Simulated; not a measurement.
# Timings for Hf3Al5: PBEsol and r²SCAN

The system is a crystal of composition Hf3Al5. A relaxation of cell and atoms at the r²SCAN level (8 atoms, 10×8×4 k mesh) needed 4.1 min, on 2 threads of a virtual AMD Turin (Zen 5).

Starting cell: 8 atoms, space group Pmmm, edges of 4.011, 4.135 and 8.296 Å, angles of 90°, 17.20 Å³ per atom. Relaxation of cell and atoms, computed with an electronic-structure code. Settings: plane waves to 500 eV with PAW; a 10×8×4 k mesh; no spin polarisation. r²SCAN took 4.1 min on 2 threads of a virtual AMD Turin (Zen 5). Result: relaxed volume 17.81 Å³/atom, no gap.

Starting cell: 8 atoms, space group Pmmm, edges of 3.994, 4.114 and 8.277 Å, angles of 90°, 17.00 Å³ per atom. Relaxation of cell and atoms, computed with an electronic-structure code. Settings: plane waves to 420 eV with PAW; a 10×10×4 k mesh; no spin polarisation. PBEsol took 2.3 min on 2 threads of an AMD EPYC 7R43 (Zen 3). Result: relaxed volume 17.59 Å³/atom, no gap.

The r²SCAN run was launched with `dft run input.yaml --threads 2 --pin off --max-ram 5120MiB --backend cpu --events-out ev --progress --plain --runs-dir out`.

Each time is the wall time of a single run on a host shared with other jobs, which makes it rough. The program was a development build of December 2026, and later builds may differ in speed. The results hold for the settings shown, and need not be converged.
